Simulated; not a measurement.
# What r²SCAN and CCSD(T) cost for C2H8O2Si3

C2H8O2Si3 (SMILES O=C[SiH2][SiH]([SiH3])C=O) has 15 atoms, and is taken here as neutral and with spin multiplicity 1. A run at the CCSD(T)/def2-SVP level (150 basis functions) needed 48 s, on 2 threads of an Arm Neoverse V2. Every run below took under a minute.

Neighbour distances include: Si–Si 2.34 to 2.36 Å, Si–C 1.94 Å, C–O 1.21 Å, Si–H 1.49 to 1.50 Å. Single points, computed with an electronic-structure code. Hardware for each run: 2 threads of an Arm Neoverse V2.

| Method | Basis | Energy (hartree) | Correlation energy (hartree) | Wall time | Notes |
| --- | --- | --- | --- | --- | --- |
| MP2 | def2-TZVPP (362 functions) | −1098.12765 | −1.13607 | 26 s | 19 frozen orbitals |
| CCSD(T) | def2-SVP (150 functions) | −1097.43449 | −1.02254 | 48 s | 19 frozen orbitals |

No ratio is drawn from the two times, since the runs differ in settings.

Another geometry was used too. Neighbour distances include: Si–Si 2.33 to 2.34 Å, Si–C 1.91 to 1.92 Å, C–O 1.22 Å, Si–H 1.46 to 1.48 Å. Single point, computed with an electronic-structure code. Settings: def2-SVP (150 functions); no search from other starts. r²SCAN-D4 took 4.2 s on 2 threads of an Arm Neoverse V2. Result: energy −1099.24140 hartree, HOMO–LUMO gap 2.99 eV.

The CCSD(T)/def2-SVP run was launched with `dft run input.yaml --threads 2 --pin off --max-ram 5220MiB --events-out events.jsonl --progress --plain --runs-dir runs`.

Times are wall-clock times, each measured once on a host shared with other jobs, which makes it rough. The program was a development build of December 2026, and later builds may differ in speed. Unless noted, its times include a search for a lower state from other starts. Results belong to these settings; their convergence is not shown here.
